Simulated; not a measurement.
# What PBE and HSE06 cost for CaMg2P2

The system is a crystal of composition CaMg2P2. A run at the HSE06 level (5 atoms, 6×6×2 k mesh) finished in 14 s, on 4 threads of an Arm Neoverse V2. Every run below took under a minute.

Cell: 5 atoms, space group P-3m1, edges of 4.232, 4.232 and 6.948 Å, angles of 90°, 90° and 120°, 21.55 Å³ per atom. Single points with forces and stress, run with an electronic-structure code. Settings: no spin polarisation.
- PBE (plane waves to 420 eV with PAW; 6×6×4 mesh): 0.88 s on 4 threads of an Arm Neoverse V2; gap 1.40 eV, pressure 0.6 GPa, largest force 0.102 eV/Å
- r²SCAN (plane waves to 500 eV with PAW; 6×6×4 mesh): 5.0 s on 2 threads of an Arm Neoverse V2; gap 1.77 eV, pressure 0.0 GPa, largest force 0.001 eV/Å
- HSE06 (plane waves to 420 eV with PAW; 6×6×2 mesh; also fields on a grid): 14 s on 4 threads of an Arm Neoverse V2; gap 2.09 eV, pressure −0.1 GPa, largest force 0.003 eV/Å

No ratio to PBE is drawn for r²SCAN or HSE06, since the runs differ in hardware or settings.

The HSE06 run was launched with `dft run input.yaml --threads 4 --pin off --max-ram 4608MiB --backend cpu --events-out ev --progress --plain --runs-dir out`.

Each time is the wall time of a single run on a host shared with other jobs, which makes it rough. The times of the program are those of a development build of December 2026. Gaps are read on the k mesh, which can miss the band edges. The results hold for the settings shown, and need not be converged.
